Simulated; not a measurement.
# Timings for C5H5BrS2: r²SCAN, CCSD(T) and more

C5H5BrS2 (SMILES CSc1sccc1Br) has 13 atoms, and is taken here as neutral and with spin multiplicity 1. A run at the CCSD(T)/def2-SVP level (163 basis functions) needed 69 s, on 4 threads of an Arm Neoverse V1.

Neighbour distances: C–Br 1.87 Å, C–S 1.71 to 1.81 Å, C–C 1.37 to 1.42 Å, C–H 1.09 to 1.10 Å. Single points, computed with an electronic-structure code. Each one ran with 4 threads of an Arm Neoverse V1.

| Method | Basis | Energy (hartree) | Correlation energy (hartree) | Wall time | Notes |
| --- | --- | --- | --- | --- | --- |
| MP2 | def2-TZVPP (357 functions) | −3561.23013 | −1.43850 | 17 s | 24 frozen orbitals |
| CCSD(T) | def2-SVP (163 functions) | −3560.23879 | −1.25832 | 69 s | 24 frozen orbitals |

No cost ratio is given, since the runs differ in settings.

Another geometry was used too. Neighbour distances: C–Br 1.89 Å, C–S 1.72 to 1.82 Å, C–C 1.36 to 1.41 Å, C–H 1.07 to 1.09 Å. Single point, computed with an electronic-structure code. Settings: def2-SVP (163 functions); no search from other starts. r²SCAN-D4 took 3.3 s on 4 threads of an Arm Neoverse V1. Result: energy −3563.19213 hartree.

The CCSD(T)/def2-SVP run was launched with `dft run input.yaml --threads 4 --pin off --max-ram 7830MiB --events-out events.jsonl --progress --plain --runs-dir runs`.

Times are wall-clock times, each measured once on a shared host, where other jobs can slow it. The times of the program are those of a development build of December 2026. Unless noted, its times include a search for a lower state from other starts. The results hold for the settings shown, and need not be converged.
